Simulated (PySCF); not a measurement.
# C6H6N2S: results and run times by method

C6H6N2S (SMILES NC(=S)c1cccnc1) has 15 atoms, and is taken here as neutral and with spin multiplicity 1. An NMR calculation at the PBE0/pcSseg-2 level (415 basis functions) needed 3.3 min in PySCF, on 2 threads of an AMD EPYC. Every run below took under five minutes.

Neighbour distances include: C–S 1.65 Å, C–N 1.33 to 1.34 Å, C–C 1.38 to 1.48 Å, N–H 1.01 Å. NMR calculations, run with PySCF 2.14.0 (with in-house routines). Settings: pcSseg-2 (415 functions); density fitting. Each run used 2 threads of an AMD EPYC.

| Method | Mean C shielding (ppm) | Mean H shielding (ppm) | HOMO–LUMO gap (eV) | Wall time | Notes |
| --- | --- | --- | --- | --- | --- |
| KT3 | 37.6 | 23.74 | 2.50 | 2.8 min |  |
| B97-2 | 29.2 | 23.60 | 4.07 | 2.5 min |  |
| PBE0 | 26.5 | 23.42 | 4.35 | 3.3 min | also field gradients, a triplet excitation and fields on a grid |
| ωB97X-D | 24.0 | 23.54 | 7.86 | 3.3 min |  |

With matching settings and hardware, ωB97X-D took about 1.2 times as long as KT3. No ratio to KT3 is drawn for PBE0, since the runs differ in settings.

Each time is the wall time of a single run on a shared host, where other jobs can slow it. Results belong to these settings; their convergence is not shown here.
